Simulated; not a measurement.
# What PBE and B97 cost for SnH2OBr

SnH2OBr has 5 atoms, and is taken here with a charge of +1 and with spin multiplicity 1. A run at the B97/def2-TZVPP level (157 basis functions) finished in 34 s, on 4 threads of an Arm Neoverse V2.

Neighbour distances: Sn–Br 2.51 Å, Sn–O 1.96 Å, Sn–H 1.74 Å, O–H 0.96 Å. Single points with forces, computed with an electronic-structure code. Each one ran with 4 threads of an Arm Neoverse V2.

| Method | Basis | Energy (hartree) | Wall time | Notes |
| --- | --- | --- | --- | --- |
| PBE | STO-3G (52 functions) | −8585.33933 | 0.65 s |  |
| B97 | def2-TZVPP (157 functions) | −2864.51083 | 34 s | unrestricted; core potential |

No cost ratio is given, since the runs differ in settings.

The B97/def2-TZVPP run was launched with `dft run in.yaml --threads 4 --pin off --events-out ev --progress --plain --max-ram 10444MiB`.

Times are wall-clock times, each measured once on a shared host, where other jobs can slow it. The program was a development build of December 2026, and later builds may differ in speed. Unless noted, its times include a search for a lower state from other starts. Results belong to these settings; their convergence is not shown here.
